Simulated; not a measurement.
# C2H10GeN2Si at 2 levels of theory: results, times and hardware

C2H10GeN2Si has 16 atoms, and is taken here as neutral and with spin multiplicity 3, which need not be its ground state. A run at the CCSD(T)/def2-SVP level (156 basis functions) took 4.3 min, on 4 threads of an Arm Neoverse V1. Every run below took under five minutes.

Neighbour distances include: Ge–C 2.01 Å, Si–N 1.74 to 1.77 Å, Si–C 1.87 Å, C–C 1.54 Å. Single points, run with an electronic-structure code. Settings: unrestricted. Each run used 4 threads of an Arm Neoverse V1.

| Method | Basis | Energy (hartree) | Correlation energy (hartree) | Wall time | Notes |
| --- | --- | --- | --- | --- | --- |
| MP2 | def2-TZVPP (354 functions) | −2555.91875 | −1.09943 | 51 s | 18 frozen orbitals |
| CCSD(T) | def2-SVP (156 functions) | −2555.22738 | −1.00180 | 4.3 min | 18 frozen orbitals |

No cost ratio is given, since the runs differ in settings.

The CCSD(T)/def2-SVP run was launched with `dft run input.yaml --threads 4 --pin off --max-ram 7830MiB --events-out events.jsonl --progress --plain --runs-dir runs`.

Times are wall-clock times, each measured once on a shared host, where other jobs can slow it. The times of the program are those of a development build of December 2026. Unless noted, its times include a search for a lower state from other starts. The results hold for the settings shown, and need not be converged.
